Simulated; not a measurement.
# The cost of calculations on AgAl47N48

The system is a supercell of composition AgAl47N48. A run at the HSE06 level (96 atoms, 1×1×1 shifted k mesh) finished in 39 s, on one NVIDIA GB300 GPU and 8 threads of an Arm Neoverse V2. Every run below took under a minute.

Cell: 96 atoms, edges of 9.341, 10.787 and 9.967 Å, angles of 90°, 10.46 Å³ per atom. Single point with forces, populations and analysis of states, computed with an electronic-structure code. Settings: plane waves to 420 eV with PAW; a 1×1×1 shifted k mesh; no spin polarisation; symmetry off. HSE06 took 39 s on one NVIDIA GB300 GPU and 8 threads of an Arm Neoverse V2. Result: gap 0.82 eV, largest force 0.166 eV/Å.

Starting cell: 96 atoms, edges of 9.341, 10.787 and 9.967 Å, angles of 90°, 10.46 Å³ per atom. Its atoms' positions may differ from those above. Relaxation of the atoms, run with an electronic-structure code. Further output: populations. Settings: plane waves to 420 eV with PAW; a 1×1×1 shifted k mesh; no spin polarisation; symmetry off. PBEsol took 24 s on one NVIDIA GB300 GPU and 8 threads of an Arm Neoverse V2. Result: gap 0.13 eV.

The HSE06 run was launched with `dft run in.yaml --threads 8 --pin off --max-ram 118750MiB --runs-dir r --events-out ev --progress --plain --backend cuda --devices 0,`.

Times are wall-clock times, each measured once on a host shared with other jobs, which makes it rough. Other jobs may have used the GPU too. The times of the program are those of a development build of December 2026. Gaps lie between the cell's highest filled and lowest empty level on the k mesh. Results belong to these settings; their convergence is not shown here.
